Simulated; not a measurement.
What PBE and r²SCAN cost for La2CuSn4

The system is a periodic cell of composition La2CuSn4. A run at the r²SCAN level (28 atoms, 3×2×3 shifted k mesh) needed 79 s, on 8 threads of an Arm Neoverse V2. Every run below took under five minutes.

Cell: 28 atoms, space group Amm2, edges of 9.121, 9.490 and 10.119 Å, angles of 83.8°, 63.2° and 76.1°, 27.11 Å³ per atom. Single point with forces and stress, computed with an electronic-structure code. Settings: plane waves to 420 eV with PAW; a 3×2×3 shifted k mesh; no spin polarisation. PBE took 8.9 s on 8 threads of an AMD EPYC 9R45 (Zen 5). Result: no gap, pressure 0.0 GPa, largest force 0.032 eV/Å.

Another cell: 28 atoms, space group Amm2, edges of 9.055, 9.552 and 10.039 Å, angles of 83.9°, 63.2° and 76.3°, 26.89 Å³ per atom. Single point with forces, stress and fields on a grid, computed with an electronic-structure code. Settings: plane waves to 500 eV with PAW; a 3×2×3 shifted k mesh; no spin polarisation. r²SCAN took 79 s on 8 threads of an Arm Neoverse V2. Result: no gap, pressure 0.0 GPa, largest force 0.039 eV/Å.

The r²SCAN run was launched with:
    dft run input.yaml --threads 8 --pin off --max-ram 14336MiB --backend cpu --events-out ev --progress --plain --runs-dir out

Each time is the wall time of a single run on a shared host, where other jobs can slow it. The program was a development build of December 2026, and later builds may differ in speed. The results hold for the settings shown, and need not be converged.
